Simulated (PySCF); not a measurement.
# How long does B3LYP take for C2H13ClOSi4?

C2H13ClOSi4 (SMILES [SiH3]O[SiH]([SiH3])[SiH2]CCCl) has 21 atoms, and is taken here as neutral and with spin multiplicity 1. A run at the B3LYP/def2-SVP level (197 basis functions) finished in 17 s in PySCF, on 1 thread of an Arm Neoverse V2.

Neighbour distances include: Si–Si 2.32 Å, C–Cl 1.80 Å, Si–O 1.61 to 1.64 Å, Si–C 1.91 Å. NMR calculation, run with PySCF 2.14.0 (with in-house routines). Settings: 6-31G* (158 functions); density fitting. B97-2 took 28 s on 1 thread of an Arm Neoverse V2. Result: mean C shielding 164.4 ppm, mean H shielding 28.66 ppm, HOMO–LUMO gap 6.40 eV.

The geometry is the same as above. Single point, computed with PySCF 2.14.0 (with in-house routines). Settings: def2-SVP (197 functions); density fitting. B3LYP took 17 s on 1 thread of an Arm Neoverse V2. Result: energy −1776.95212 hartree, HOMO–LUMO gap 6.26 eV, dipole 1.88 D.

Each time is the wall time of a single run on a shared host, where other jobs can slow it. Results belong to these settings; their convergence is not shown here.
